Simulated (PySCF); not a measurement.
# How long does PBE0 take for AlBrF3?

AlBrF3 has 5 atoms, and is taken here with a charge of −1 and with spin multiplicity 1. An NMR calculation at the PBE0/aug-pcSseg-2 level (294 basis functions) took 25 s in PySCF, on 1 thread of an AMD EPYC 9R45 (Zen 5).

Neighbour distances: Al–Br 2.35 Å, Al–F 1.70 Å. NMR calculation with field gradients, computed with PySCF 2.14.0 (with in-house routines). Settings: aug-pcSseg-2 (294 functions); density fitting. PBE0 took 25 s on 1 thread of an AMD EPYC 9R45 (Zen 5). Result: HOMO–LUMO gap 6.80 eV.

Neighbour distances: Al–Br 2.35 Å, Al–F 1.70 Å. Single point, computed with PySCF 2.14.0 (with in-house routines). Settings: ma-def2-TZVP (198 functions); density fitting. ωB97X-D3(BJ) took 7.9 s on 1 thread of an Arm Neoverse V2. Result: energy −3116.62705 hartree, HOMO–LUMO gap 10.33 eV.

Each time is the wall time of a single run on a shared host, where other jobs can slow it. The results hold for the settings shown, and need not be converged.
